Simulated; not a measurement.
# Timings for CH3ClOZn: PBE, CCSD(T) and more

CH3ClOZn has 7 atoms, and is taken here as neutral and with spin multiplicity 1. A run at the CCSD(T)/def2-TZVPP level (210 basis functions) finished in 61 s, on 4 threads of an Arm Neoverse V2. Every run below took under five minutes.

Neighbour distances include: Zn–Cl 2.10 Å, Zn–O 2.05 Å, Zn–C 2.25 Å, C–O 1.27 Å. The geometry comes from a search for a transition state. Single points, computed with an electronic-structure code. Each run used 4 threads of an Arm Neoverse V2.

| Method | Basis | Energy (hartree) | Correlation energy (hartree) | HOMO–LUMO gap (eV) | Wall time | Notes |
| --- | --- | --- | --- | --- | --- | --- |
| BLYP-D4 | def2-TZVPP (210 functions) | −2354.84730 | – | – | 1.4 s |  |
| PBE-D4 | def2-TZVPP (210 functions) | −2354.20348 | – | – | 1.4 s |  |
| B97M-V | def2-TZVPP (210 functions) | −2354.28938 | – | – | 7.0 s |  |
| r²SCAN-D4 | def2-TZVPP (210 functions) | −2354.68553 | – | – | 3.0 s |  |
| HF | STO-3G (40 functions) | −2324.77350 | – | – | 0.45 s |  |
| B3LYP-D4 | def2-TZVPP (210 functions) | −2354.86072 | – | – | 1.9 s |  |
| PBE0-D4 | def2-TZVPP (210 functions) | −2354.25982 | – | 5.95 | 2.0 s |  |
| ωB97M-V | def2-TZVPP (210 functions) | −2354.62081 | – | – | 6.0 s |  |
| B2PLYP | def2-TZVPP (210 functions) | −2354.28973 | – | – | 3.5 s | 16 frozen orbitals |
| MP2 | def2-QZVPP (374 functions) | −2353.08281 | −1.18810 | – | 10 s | 16 frozen orbitals |
| RPA@PBE | def2-TZVPP (210 functions) | −2353.35512 | −1.60329 | – | 3.1 s | 16 frozen orbitals |
| CCSD(T) | def2-TZVPP (210 functions) | −2352.95807 | −1.12481 | – | 61 s | 16 frozen orbitals |

On like hardware and at like settings, B2PLYP/def2-TZVPP took about 2.5 times as long as PBE-D4/def2-TZVPP, RPA@PBE/def2-TZVPP about 2.2 times and CCSD(T)/def2-TZVPP about 43 times. No ratio to PBE-D4/def2-TZVPP is drawn for MP2/def2-QZVPP, since the runs differ in settings.

The CCSD(T)/def2-TZVPP run was launched with `dft run in.yaml --threads 4 --pin off --events-out ev --progress --plain --max-ram 9574MiB`.

Each time is the wall time of a single run on a host shared with other jobs, which makes it rough. The times of the program are those of a development build of December 2026. Unless noted, its times include a search for a lower state from other starts. Results belong to these settings; their convergence is not shown here.
